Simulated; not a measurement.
How long does CCSD(T) take for C3H6F2O2S?

C3H6F2O2S (SMILES COC(F)(F)S(C)=O) has 14 atoms, and is taken here as neutral and with spin multiplicity 1. A run at the CCSD(T)/def2-SVP level (146 basis functions) finished in 36 s, on 4 threads of an Arm Neoverse V2. Every run below took under a minute.

Neighbour distances include: S–O 1.50 Å, C–S 1.83 to 1.90 Å, C–F 1.35 to 1.37 Å, C–O 1.33 to 1.43 Å. Single points, run with an electronic-structure code. Hardware for each run: 4 threads of an Arm Neoverse V2.

Method   Basis                       Energy (hartree)  Correlation energy (hartree)  Wall time  Notes
MP2      def2-TZVPP (343 functions)  −865.04403        −1.66118                      7.8 s      12 frozen orbitals
CCSD(T)  def2-SVP (146 functions)    −864.02679        −1.37998                      36 s       12 frozen orbitals

No cost ratio is given, since the runs differ in settings.

Another geometry was used too. Neighbour distances include: S–O 1.45 Å, C–S 1.84 to 1.92 Å, C–F 1.36 to 1.37 Å, C–O 1.32 to 1.44 Å. Single point, computed with an electronic-structure code. Settings: def2-SVP (146 functions); no search from other starts. r²SCAN-D4 took 1.6 s on 4 threads of an Arm Neoverse V2. Result: energy −865.45808 hartree.

The CCSD(T)/def2-SVP run was launched with:
    dft run input.yaml --threads 4 --pin off --max-ram 7830MiB --events-out events.jsonl --progress --plain --runs-dir runs

Each time is the wall time of a single run on a host shared with other jobs, which makes it rough. The program was a development build of December 2026, and later builds may differ in speed. Unless noted, its times include a search for a lower state from other starts. The results hold for the settings shown, and need not be converged.
